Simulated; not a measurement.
How long does CCSDT(Q) take for BGeSiH?

BGeSiH has 4 atoms, and is taken here with a charge of +1 and with spin multiplicity 2. A run at the CCSDT(Q)/cc-pVTZ level (121 basis functions) took 55 s, on one NVIDIA H100 GPU and 2 threads of an AMD EPYC 7R13 (Zen 3). Every run below took under a minute.

Neighbour distances: Ge–Si 2.25 Å, B–Ge 2.04 Å, B–Si 1.95 Å, Si–H 1.49 Å. Single points, run with an electronic-structure code.

Method          Basis                    Energy (hartree)  Correlation energy (hartree)  Wall time  Hardware                                               Notes
PBE             cc-pVTZ (121 functions)  −2391.06620       –                             9.0 s      1 × NVIDIA H100 + 2 threads, AMD EPYC 7R13 (Zen 3)     unrestricted
revPBE          cc-pVTZ (121 functions)  −2391.34804       –                             15 s       1 × NVIDIA H100 + 2 threads, AMD EPYC 7R13 (Zen 3)     unrestricted
r²SCAN          cc-pVTZ (121 functions)  −2391.50858       –                             13 s       1 × NVIDIA H100 + 2 threads, AMD EPYC 7R13 (Zen 3)     unrestricted
HF              cc-pVTZ (121 functions)  −2389.19993       –                             44 s       1 thread, AMD EPYC 7R13 (Zen 3)                        unrestricted
B3LYP           cc-pVTZ (121 functions)  −2391.62503       –                             16 s       1 × NVIDIA H100 + 2 threads, AMD EPYC 7R13 (Zen 3)     unrestricted
PBE0            cc-pVTZ (121 functions)  −2391.13948       –                             13 s       1 × NVIDIA H100 + 2 threads, AMD EPYC 7R13 (Zen 3)     unrestricted
ωB97M-V         cc-pVTZ (121 functions)  −2391.40895       –                             19 s       1 × NVIDIA H100 + 2 threads, AMD EPYC 7R13 (Zen 3)     unrestricted
B2PLYP          cc-pVTZ (121 functions)  −2391.00329       –                             12 s       1 × NVIDIA H100 + 2 threads, AMD EPYC 7R13 (Zen 3)     20 frozen orbitals; unrestricted
MP2             cc-pVDZ (64 functions)   −2389.31440       −0.20204                      39 s       1 thread, Intel Xeon Platinum 8488C (Sapphire Rapids)  20 frozen orbitals; unrestricted; also forces
RPA@PBE         cc-pVTZ (121 functions)  −2389.65588       −0.50760                      16 s       1 × NVIDIA H100 + 2 threads, AMD EPYC 7R13 (Zen 3)     20 frozen orbitals; unrestricted
SC-NEVPT2(9,9)  cc-pVDZ (64 functions)   −2389.33966       –                             31 s       1 thread, Intel Xeon Platinum 8488C (Sapphire Rapids)  frozen core; restricted open-shell
CCSD(T)         cc-pVTZ (121 functions)  −2389.50963       −0.30997                      27 s       1 × NVIDIA H100 + 2 threads, AMD EPYC 7R13 (Zen 3)     20 frozen orbitals; unrestricted
CCSDT(Q)        cc-pVTZ (121 functions)  −2389.51620       −0.31654                      55 s       1 × NVIDIA H100 + 2 threads, AMD EPYC 7R13 (Zen 3)     20 frozen orbitals; unrestricted

No ratio to PBE/cc-pVTZ is drawn for the higher levels, because of different hardware or settings or searches for a lower state. ⟨S²⟩ of the unrestricted determinant reaches 1.42, against 0.75 for a pure spin state. CCSDT(Q)/cc-pVTZ lies 6.57 millihartree below CCSD(T)/cc-pVTZ. The T1 diagnostic reaches 0.098, so coupled cluster is less dependable here than usual. A busy host probably lengthened several of these runs.

The CCSDT(Q)/cc-pVTZ run was launched with:
    dft run in.yaml --threads 2 --pin off --events-out ev --progress --plain --max-ram 24576MiB --backend cuda --devices 0, --max-vram 18GiB

Times are wall-clock times, each measured once on a host shared with other jobs, which makes it rough. Other jobs may have used the GPU too. The program was a development build of December 2026, and later builds may differ in speed. Unless noted, its times include a search for a lower state from other starts. Results belong to these settings; their convergence is not shown here.
